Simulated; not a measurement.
# The cost of calculations on C2H7N

C2H7N (SMILES [CH2][NH2+]C) has 10 atoms, and is taken here with a charge of +1 and with spin multiplicity 2. A run at the CCSD(T)/def2-SVP level (77 basis functions) took 27 s, on 1 thread of an AMD EPYC (Zen 3). Every run below took under a minute.

Neighbour distances: C–N 1.46 to 1.52 Å, N–H 1.03 Å, C–H 1.09 to 1.10 Å. Single points, run with an electronic-structure code. Settings: unrestricted. Hardware for each run: 1 thread of an AMD EPYC (Zen 3).

| Method | Basis | Energy (hartree) | Correlation energy (hartree) | Wall time | Notes |
| --- | --- | --- | --- | --- | --- |
| MP2 | def2-TZVPP (191 functions) | −134.55693 | −0.52782 | 13 s | 3 frozen orbitals |
| CCSD(T) | def2-SVP (77 functions) | −134.36629 | −0.48789 | 27 s | 3 frozen orbitals |

No ratio is drawn from the two times, since the runs differ in settings.

Another geometry was used too. Neighbour distances: C–N 1.43 to 1.50 Å, N–H 1.03 Å, C–H 1.07 to 1.09 Å. Single point, computed with an electronic-structure code. Settings: def2-SVP (77 functions); unrestricted; no search from other starts. r²SCAN-D4 took 7.9 s on 1 thread of an AMD EPYC (Zen 3). Result: energy −134.66460 hartree.

The CCSD(T)/def2-SVP run was launched with `dft run input.yaml --threads 1 --pin off --max-ram 2610MiB --events-out events.jsonl --progress --plain --runs-dir runs`.

Each time is the wall time of a single run on a host shared with other jobs, which makes it rough. The times of the program are those of a development build of December 2026. Unless noted, its times include a search for a lower state from other starts. Results belong to these settings; their convergence is not shown here.
